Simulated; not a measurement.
CH2KLiN: results and run times by method

CH2KLiN has 6 atoms, and is taken here with a charge of −1 and with spin multiplicity 1. A run at the CCSD(T)/def2-SVPD level (95 basis functions) took 9.3 s, on 1 thread of an Arm Neoverse V1. Every run below took under ten seconds.

Neighbour distances include: K–N 3.15 Å, K–Li 3.19 Å, C–N 1.18 Å, Li–N 1.87 Å. Single points, run with an electronic-structure code. Each run used 1 thread of an Arm Neoverse V1.

Method   Basis                        Energy (hartree)  Correlation energy (hartree)  Wall time  Notes
MP2      def2-TZVPPD (166 functions)  −700.72387        −0.58560                      4.2 s      7 frozen orbitals
CCSD(T)  def2-SVPD (95 functions)     −700.38434        −0.43696                      9.3 s      7 frozen orbitals

No cost ratio is given, since the runs differ in settings.

The CCSD(T)/def2-SVPD run was launched with:
    dft run input.yaml --threads 1 --pin off --max-ram 2610MiB --events-out events.jsonl --progress --plain --runs-dir runs

Each time is the wall time of a single run on a host shared with other jobs, which makes it rough. The times of the program are those of a development build of December 2026. Unless noted, its times include a search for a lower state from other starts. Results belong to these settings; their convergence is not shown here.
